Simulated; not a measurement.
# K2AgP at 2 levels of theory: results, times and hardware

The system is a crystal of composition K2AgP. A relaxation of cell and atoms at the r²SCAN level (8 atoms, 6×6×6 k mesh) took 3.2 min, on 1 thread of an Intel Xeon Platinum 8259CL (Cascade Lake). Every run below took under five minutes.

Starting cell: 8 atoms, space group Cmcm, edges of 6.249, 6.249 and 5.933 Å, angles of 90°, 90° and 76.2°, 28.13 Å³ per atom. Relaxations of cell and atoms, run with an electronic-structure code. Settings: a 6×6×6 k mesh; no spin polarisation.
- PBE (plane waves to 420 eV with PAW): 2.6 min on 1 thread of an Arm Neoverse V1; relaxed volume 28.99 Å³/atom, gap 1.22 eV
- r²SCAN (plane waves to 500 eV with PAW): 3.2 min on 1 thread of an Intel Xeon Platinum 8259CL (Cascade Lake); relaxed volume 28.10 Å³/atom, gap 1.46 eV

No cost ratio is given, since the runs differ in hardware and settings.

The r²SCAN run was launched with `dft run input.yaml --threads 1 --pin off --max-ram 2560MiB --backend cpu --events-out ev --progress --plain --runs-dir out`.

Times are wall-clock times, each measured once on a host shared with other jobs, which makes it rough. The program was a development build of December 2026, and later builds may differ in speed. Gaps are read on the k mesh, which can miss the band edges. Results belong to these settings; their convergence is not shown here.
